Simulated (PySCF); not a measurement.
AlH2Cl at 4 levels of theory: results, times and hardware

AlH2Cl (SMILES [AlH2-][Cl]) has 4 atoms, and is taken here with a charge of −1 and with spin multiplicity 2. A run at the CCSD(T)/ma-def2-TZVP level (94 basis functions) took 52 s in PySCF, on 1 thread of an Arm Neoverse V2. Every run below took under a minute.

Neighbour distances: Al–Cl 2.27 Å, Al–H 1.63 Å. Single points, run with PySCF 2.14.0 (with in-house routines). Settings: ma-def2-TZVP (94 functions); unrestricted. Each run used 1 thread of an Arm Neoverse V2.

Method        Energy (hartree)  Correlation energy (hartree)  Wall time  Notes
HF            −702.67035        –                             0.36 s     density fitting
ωB97X-D3(BJ)  −703.95866        –                             1.6 s      density fitting
MP2           −702.94000        −0.26963                      1.8 s      10 frozen orbitals
CCSD(T)       −702.98585        −0.31547                      52 s       10 frozen orbitals

No ratio to HF is drawn for ωB97X-D3(BJ), MP2 or CCSD(T), because of different settings or a very short run. MP2 gives 85 % of the correlation energy of CCSD(T).

Times are wall-clock times, each measured once on a shared host, where other jobs can slow it. The results hold for the settings shown, and need not be converged.
